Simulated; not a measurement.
# What HF and r²SCAN cost for C5H6BClO

C5H6BClO (SMILES COC1=CBC=C1Cl) has 14 atoms, and is taken here as neutral and with spin multiplicity 1. A run at the r²SCAN-D4/def2-SVP level (146 basis functions) took 3.6 s, on 2 threads of an Arm Neoverse V2. Every run below took under ten seconds.

Neighbour distances include: C–Cl 1.71 Å, C–O 1.33 to 1.41 Å, C–C 1.33 to 1.50 Å, B–C 1.54 to 1.58 Å. Single points, computed with an electronic-structure code. Hardware for each run: 2 threads of an Arm Neoverse V2.
- r²SCAN-D4 (def2-SVP, 146 functions; no search from other starts): 3.6 s; energy −753.79577 hartree, HOMO–LUMO gap 2.07 eV
- HF (STO-3G, 50 functions): 0.30 s; energy −743.25258 hartree

No cost ratio is given, since the runs differ in settings.

The r²SCAN-D4/def2-SVP run was launched with `dft run input.yaml --threads 2 --pin off --max-ram 5220MiB --events-out events.jsonl --progress --plain --runs-dir runs`.

Times are wall-clock times, each measured once on a shared host, where other jobs can slow it. The times of the program are those of a development build of December 2026. Unless noted, its times include a search for a lower state from other starts. The results hold for the settings shown, and need not be converged.
